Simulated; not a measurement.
# What PBEsol and HSE06 cost for ZnC63

The system is a supercell of composition ZnC63 with a charge of +1 per cell. A run at the HSE06 level (64 atoms, 1×1×1 shifted k mesh) took 2.3 min, on 7 threads of an Arm Neoverse V2.

Starting cell: 64 atoms, edges of 7.108 Å, angles of 90°, 5.61 Å³ per atom. Relaxation of the atoms, run with an electronic-structure code. Further output: populations. Settings: plane waves to 420 eV with PAW; a 1×1×1 shifted k mesh; spin-polarised; symmetry off. PBEsol took 56 s on 7 threads of an Arm Neoverse V2. Result: gap 0.24 eV, net moment 1.00 μB.

Cell: 64 atoms, edges of 7.108 Å, angles of 90°, 5.61 Å³ per atom. Its atoms' positions may differ from those above. Single point with forces, populations and analysis of states, run with an electronic-structure code. Settings: plane waves to 420 eV with PAW; a 1×1×1 shifted k mesh; spin-polarised; symmetry off. HSE06 took 2.3 min on 7 threads of an Arm Neoverse V2. Result: largest force 0.463 eV/Å.

At one k point in this cell, the results of HSE06 may be off.

The HSE06 run was launched with `dft run in.yaml --threads 7 --pin off --max-ram 13300MiB --runs-dir r --events-out ev --progress --plain`.

Times are wall-clock times, each measured once on a shared host, where other jobs can slow it. The program was a development build of December 2026, and later builds may differ in speed. With spin, its times can include a search for a lower state. Gaps lie between the cell's highest filled and lowest empty level on the k mesh. The 1×1×1 mesh is coarse, and a denser one would cost more. Some runs may not have reached the lowest state. Results belong to these settings; their convergence is not shown here.
